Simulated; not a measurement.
The cost of calculations on CH7GaSn

CH7GaSn (SMILES [GaH2][CH2][SnH3]) has 10 atoms, and is taken here as neutral and with spin multiplicity 1. A run at the CCSD(T)/def2-TZVPP level (227 basis functions) needed 3.0 min, on 4 threads of an Arm Neoverse V1.

Neighbour distances include: Sn–C 2.15 Å, Ga–C 1.95 Å, Sn–H 1.71 Å, Ga–H 1.57 Å. Single points, run with an electronic-structure code. Settings: core potential. Hardware for each run: 4 threads of an Arm Neoverse V1.

Method     Basis                       Energy (hartree)  Correlation energy (hartree)  HOMO–LUMO gap (eV)  Dipole (D)  Wall time  Notes
LDA        def2-TZVPP (227 functions)  −2177.64333       –                             4.28                –           1.3 s
revPBE-D4  def2-TZVPP (227 functions)  −2181.35033       –                             4.48                –           2.3 s
B97M-V     def2-TZVPP (227 functions)  −2181.08320       –                             4.76                –           11 s
r²SCAN-D4  def2-TZVPP (227 functions)  −2181.48341       –                             4.92                0.97        5.5 s      also forces
BHLYP-D4   def2-TZVPP (227 functions)  −2181.32441       –                             8.07                –           3.6 s
HSE06-D4   def2-TZVPP (227 functions)  −2181.13693       –                             5.57                –           3.7 s
PBE0-D4    def2-TZVPP (227 functions)  −2181.14309       –                             6.33                –           3.4 s
PBE-QIDH   def2-TZVPP (227 functions)  −2180.60117       –                             –                   –           6.0 s      14 frozen orbitals
MP2        def2-QZVPP (438 functions)  −2179.78445       −1.22644                      –                   –           22 s       14 frozen orbitals
RPA@PBE    def2-TZVPP (227 functions)  −2179.65638       −1.20474                      –                   –           6.0 s      14 frozen orbitals
CCSD(T)    def2-TZVPP (227 functions)  −2179.32126       −0.80775                      –                   –           3.0 min    14 frozen orbitals

At the same numerical settings on the same kind of machine, PBE-QIDH/def2-TZVPP took about 4.6 times as long as LDA/def2-TZVPP, RPA@PBE/def2-TZVPP about 4.6 times and CCSD(T)/def2-TZVPP about 140 times. No ratio to LDA/def2-TZVPP is drawn for r²SCAN-D4/def2-TZVPP or MP2/def2-QZVPP, since the runs differ in settings.

The CCSD(T)/def2-TZVPP run was launched with:
    dft run in.yaml --threads 4 --pin off --events-out ev --progress --plain --max-ram 10444MiB

Times are wall-clock times, each measured once on a shared host, where other jobs can slow it. The program was a development build of December 2026, and later builds may differ in speed. Unless noted, its times include a search for a lower state from other starts. Results belong to these settings; their convergence is not shown here.
